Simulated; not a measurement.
# What PBE and CCSDT(Q) cost for AsHF

AsHF has 3 atoms, and is taken here as neutral and with spin multiplicity 2. A run at the CCSDT(Q)/cc-pVTZ level (87 basis functions) finished in 32 s, on one NVIDIA H100 GPU and 2 threads of an AMD EPYC 7R13 (Zen 3).

Neighbour distances: As–F 1.80 Å, As–H 1.68 Å. Single points, run with an electronic-structure code.

| Method | Basis | Energy (hartree) | Correlation energy (hartree) | Wall time | Hardware | Notes |
| --- | --- | --- | --- | --- | --- | --- |
| PBE | cc-pVTZ (87 functions) | −2335.83633 | – | 17 s | 1 thread, AMD EPYC 7R13 (Zen 3) | unrestricted |
| revPBE | cc-pVTZ (87 functions) | −2336.05790 | – | 14 s | 1 thread, AMD EPYC 7R13 (Zen 3) | unrestricted |
| r²SCAN | cc-pVTZ (87 functions) | −2336.21334 | – | 28 s | 1 thread, AMD EPYC 7R13 (Zen 3) | unrestricted |
| HF | cc-pVTZ (87 functions) | −2334.17841 | – | 5.5 s | 1 thread, AMD EPYC 7R13 (Zen 3) | unrestricted |
| B3LYP | cc-pVTZ (87 functions) | −2336.30549 | – | 18 s | 1 thread, AMD EPYC 7R13 (Zen 3) | unrestricted |
| PBE0 | cc-pVTZ (87 functions) | −2335.89058 | – | 14 s | 1 thread, AMD EPYC 7R13 (Zen 3) | unrestricted |
| ωB97M-V | cc-pVTZ (87 functions) | −2336.10352 | – | 25 s | 1 thread, AMD EPYC 7R13 (Zen 3) | unrestricted |
| B2PLYP | cc-pVTZ (87 functions) | −2335.79109 | – | 17 s | 1 thread, AMD EPYC 7R13 (Zen 3) | 15 frozen orbitals; unrestricted |
| RPA@PBE | cc-pVTZ (87 functions) | −2334.74554 | −0.62470 | 20 s | 1 thread, AMD EPYC 7R13 (Zen 3) | 15 frozen orbitals; unrestricted |
| CCSD(T) | cc-pVTZ (87 functions) | −2334.55972 | −0.42255 | 22 s | 1 thread, AMD EPYC 7R13 (Zen 3) | 15 frozen orbitals; restricted open-shell |
| CCSD(T) | def2-QZVPP (176 functions) | −2334.60744 | −0.45468 | 3.4 min | 1 thread, Arm Neoverse V2 | 15 frozen orbitals; restricted open-shell |
| CCSDT(Q) | cc-pVTZ (87 functions) | −2334.56198 | −0.42480 | 32 s | 1 × NVIDIA H100 + 2 threads, AMD EPYC 7R13 (Zen 3) | 15 frozen orbitals; restricted open-shell |
| CCSDTQ | cc-pVDZ (46 functions) | −2334.35105 | −0.32951 | 3.8 min | 1 × NVIDIA H100 + 2 threads, AMD EPYC 7R13 (Zen 3) | 15 frozen orbitals; restricted open-shell |

No ratio to PBE/cc-pVTZ is drawn for the higher levels, because of different hardware or settings or searches for a lower state. ⟨S²⟩ of the unrestricted determinant reaches 1.81, against 0.75 for a pure spin state. CCSDT(Q)/cc-pVTZ lies 2.26 millihartree below CCSD(T)/cc-pVTZ.

Another geometry was used too. Neighbour distances: As–F 1.75 Å, As–H 1.54 Å. Single points, computed with an electronic-structure code. Settings: cc-pVDZ (46 functions); unrestricted. Hardware for each run: 1 thread of an Arm Neoverse V2.

| Method | Energy (hartree) | Correlation energy (hartree) | Wall time | Notes |
| --- | --- | --- | --- | --- |
| PBE | −2335.83515 | – | 0.84 s |  |
| MP2 | −2334.46065 | −0.27776 | 0.51 s | 15 frozen orbitals |

No cost ratio is given, because of searches for a lower state.

The CCSDT(Q)/cc-pVTZ run was launched with `dft run in.yaml --threads 2 --pin off --events-out ev --progress --plain --max-ram 24576MiB --backend cuda --devices 0, --max-vram 18GiB`.

Each time is the wall time of a single run on a host shared with other jobs, which makes it rough. Other jobs may have used the GPU too. The program was a development build of December 2026, and later builds may differ in speed. Unless noted, its times include a search for a lower state from other starts. Results belong to these settings; their convergence is not shown here.
